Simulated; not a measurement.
SiH2TeO: results and run times by method

SiH2TeO has 5 atoms, and is taken here as neutral and with spin multiplicity 1. A run at the CCSD(T)/def2-TZVPP level (151 basis functions) took 14 s, on 2 threads of an Intel Xeon 6975P-C (Granite Rapids). Every run below took under a minute.

Neighbour distances: Te–O 2.03 Å, Si–O 1.54 Å, Si–H 1.47 Å. Single points, run with an electronic-structure code. Settings: def2-TZVPP (151 functions); core potential. Each one ran with 2 threads of an Intel Xeon 6975P-C (Granite Rapids).

Method     Energy (hartree)  Correlation energy (hartree)  HOMO–LUMO gap (eV)  Wall time  Notes
PBE-D4     −633.71191        –                             –                   4.1 s
r²SCAN-D4  −633.98005        –                             –                   4.4 s
B3LYP-D4   −634.06250        –                             –                   1.1 s
PBE0-D4    −633.74489        –                             1.93                1.1 s
ωB97M-V    −633.86411        –                             –                   3.3 s
CCSD(T)    −632.77736        −0.81548                      –                   14 s       10 frozen orbitals

With matching settings and hardware, r²SCAN-D4 took about 1.1 times as long as PBE-D4, ωB97M-V about 0.80 times and CCSD(T) about 3.3 times. A ratio under one can come from fewer iterations or a quieter host.

The CCSD(T) run was launched with:
    dft run in.yaml --threads 2 --pin off --events-out ev --progress --plain --max-ram 4352MiB

Times are wall-clock times, each measured once on a shared host, where other jobs can slow it. The times of the program are those of a development build of December 2026. Unless noted, its times include a search for a lower state from other starts. Results belong to these settings; their convergence is not shown here.
